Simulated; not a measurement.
Ca31F65 at 2 levels of theory: results, times and hardware

The system is a supercell of composition Ca31F65 with a charge of −2 per cell. A run at the HSE06 level (96 atoms, 1×1×1 shifted k mesh) took 1.9 min, on one NVIDIA GB300 GPU and 8 threads of an Arm Neoverse V2. Every run below took under five minutes.

Cell: 96 atoms, edges of 10.843 Å, angles of 90°, 13.28 Å³ per atom. Single point with forces, populations and analysis of states, computed with an electronic-structure code. Settings: plane waves to 420 eV with PAW; a 1×1×1 shifted k mesh; spin-polarised; symmetry off. HSE06 took 1.9 min on one NVIDIA GB300 GPU and 8 threads of an Arm Neoverse V2. Result: gap 4.74 eV, largest force 0.329 eV/Å, net moment 1.00 μB.

Starting cell: 96 atoms, edges of 10.843 Å, angles of 90°, 13.28 Å³ per atom. Its atoms' positions may differ from those above. Relaxation of the atoms, run with an electronic-structure code. Further output: populations. Settings: plane waves to 420 eV with PAW; a 1×1×1 shifted k mesh; spin-polarised; symmetry off. PBEsol took 29 s on one NVIDIA GB300 GPU and 8 threads of an Arm Neoverse V2. Result: gap 1.14 eV, net moment 1.00 μB.

The HSE06 run was launched with:
    dft run in.yaml --threads 8 --pin off --max-ram 118750MiB --runs-dir r --events-out ev --progress --plain --backend cuda --devices 0,

Times are wall-clock times, each measured once on a host shared with other jobs, which makes it rough. Other jobs may have used the GPU too. The times of the program are those of a development build of December 2026. With spin, its times can include a search for a lower state. Gaps lie between the cell's highest filled and lowest empty level on the k mesh. Results belong to these settings; their convergence is not shown here.
